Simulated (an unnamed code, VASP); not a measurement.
# PtAs2: results and run times by method

The system is a crystal of composition PtAs2. A run at the HSE06 level (12 atoms, 4×4×4 k mesh) needed 5.2 min in the unnamed code, on 4 threads of an Arm Neoverse V2.

Cell: 12 atoms, space group Pa-3, edges of 6.009 Å, angles of 90°, 18.08 Å³ per atom. Single points with forces, stress and bands on a path, computed with the unnamed code. Settings: a 4×4×4 k mesh; no spin polarisation. Hardware for each run: 4 threads of an Arm Neoverse V2.

| Method | Basis | Gap (eV) | Pressure (GPa) | Largest force (eV/Å) | Wall time | Notes |
| --- | --- | --- | --- | --- | --- | --- |
| PBE | PAW, 420 eV | 0.45 | 3.6 | 0.146 | 12 s |  |
| r²SCAN | PAW, 500 eV | 0.66 | 0.0 | 0.000 | 9.2 s |  |
| HSE06 | PAW, 420 eV | 0.90 | −2.3 | 0.026 | 5.2 min | also fields on a grid |
| PBE0 | PAW, 420 eV | 1.47 | −2.4 | 0.013 | 5.1 min |  |
| r²SCAN0 | PAW, 500 eV | 1.58 | −4.5 | 0.068 | 7.4 min |  |

With matching settings and hardware, r²SCAN0 took about 48 times as long as r²SCAN. No ratio to r²SCAN is drawn for HSE06 or PBE0, since the runs differ in settings. The gap is 0.45 eV wider with HSE06 than with PBE.

Starting cell: 12 atoms, space group Pa-3, edges of 5.966 Å, angles of 90°, 17.70 Å³ per atom. Relaxations of cell and atoms, computed with VASP 6.6.1. Settings: plane waves to 600 eV with PAW (As, Pt); a 6×6×6 k mesh; no spin polarisation. Hardware for each run: 4 MPI ranks on an Intel Xeon Platinum 8488C (Sapphire Rapids).

| Method | Relaxed volume (Å³/atom) | Gap (eV) |
| --- | --- | --- |
| PBE | 18.53 | 0.11 |
| r²SCAN | 18.08 | 0.40 |

The cell relaxes to 18.08 Å³ per atom with r²SCAN, against 18.53 with PBE.

The HSE06 run was launched with `dft run input.yaml --threads 4 --pin off --max-ram 7372MiB --backend cpu --events-out ev --progress --plain --runs-dir out`.

Times are wall-clock times, each measured once on a shared host, where other jobs can slow it. The unnamed code was a development build of December 2026, and later builds may differ in speed. Gaps are read on the k mesh, which can miss the band edges. Results belong to these settings; their convergence is not shown here.
